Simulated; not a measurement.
# CH4GeO: results and run times by method

CH4GeO has 7 atoms, and is taken here as neutral and with spin multiplicity 1. A run at the r²SCAN-D4/def2-SVP level (80 basis functions) finished in 1.9 s, on 1 thread of an AMD EPYC 7R43 (Zen 3). Every run below took under ten seconds.

Neighbour distances: Ge–O 1.75 Å, Ge–C 1.94 Å, C–O 1.45 Å, C–H 1.09 Å. No bond of normal length joins CH2GeO, H and H, which come within 0.78 Å. Single points, computed with an electronic-structure code. Each one ran with 1 thread of an AMD EPYC 7R43 (Zen 3).

| Method | Basis | Energy (hartree) | Wall time | Notes |
| --- | --- | --- | --- | --- |
| r²SCAN-D4 | def2-SVP (80 functions) | −2192.23906 | 1.9 s | no search from other starts |
| HF | STO-3G (32 functions) | −2165.22245 | 0.26 s |  |

No cost ratio is given, since the runs differ in settings.

The r²SCAN-D4/def2-SVP run was launched with `dft run input.yaml --threads 1 --pin off --max-ram 2610MiB --events-out events.jsonl --progress --plain --runs-dir runs`.

Each time is the wall time of a single run on a host shared with other jobs, which makes it rough. The program was a development build of December 2026, and later builds may differ in speed. Unless noted, its times include a search for a lower state from other starts. The results hold for the settings shown, and need not be converged.
